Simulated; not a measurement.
# How long does r²SCAN take for Pb3Sn2Se5?

The system is a crystal of composition Pb3Sn2Se5. A run at the r²SCAN level (10 atoms, 12×12×12 k mesh) needed 6.7 min, on 4 threads of an Intel Xeon Platinum 8488C (Sapphire Rapids). Every run below took under ten minutes.

Cell: 10 atoms, space group I4/mmm, edges of 15.702 Å, angles of 164.1°, 164.1° and 22.6°, 29.21 Å³ per atom. Single points with forces and stress, computed with an electronic-structure code. Settings: no spin polarisation. Each one ran with 4 threads of an Intel Xeon Platinum 8488C (Sapphire Rapids).

| Method | Basis | k mesh | Gap (eV) | Pressure (GPa) | Largest force (eV/Å) | Wall time | Notes |
| --- | --- | --- | --- | --- | --- | --- | --- |
| PBE | PAW, 420 eV | 6×6×6 | 0.06 | −0.1 | 0.011 | 11 s |  |
| PBEsol | PAW, 420 eV | 12×12×12 | 0.12 | −2.7 | 0.012 | 4.6 min | also bands on a path, DOS, Bader charges, populations and fields on a grid |
| r²SCAN | PAW, 500 eV | 12×12×12 | 0.11 | −1.0 | 0.028 | 6.7 min | also bands on a path, DOS, Bader charges, populations and fields on a grid |

No ratio to PBE is drawn for r²SCAN, since the runs differ in settings.

The r²SCAN run was launched with `dft run input.yaml --threads 4 --pin off --max-ram 8192MiB --backend cpu --events-out ev --progress --plain --runs-dir out`.

Times are wall-clock times, each measured once on a host shared with other jobs, which makes it rough. The program was a development build of December 2026, and later builds may differ in speed. Gaps are read on the k mesh, which can miss the band edges. Results belong to these settings; their convergence is not shown here.
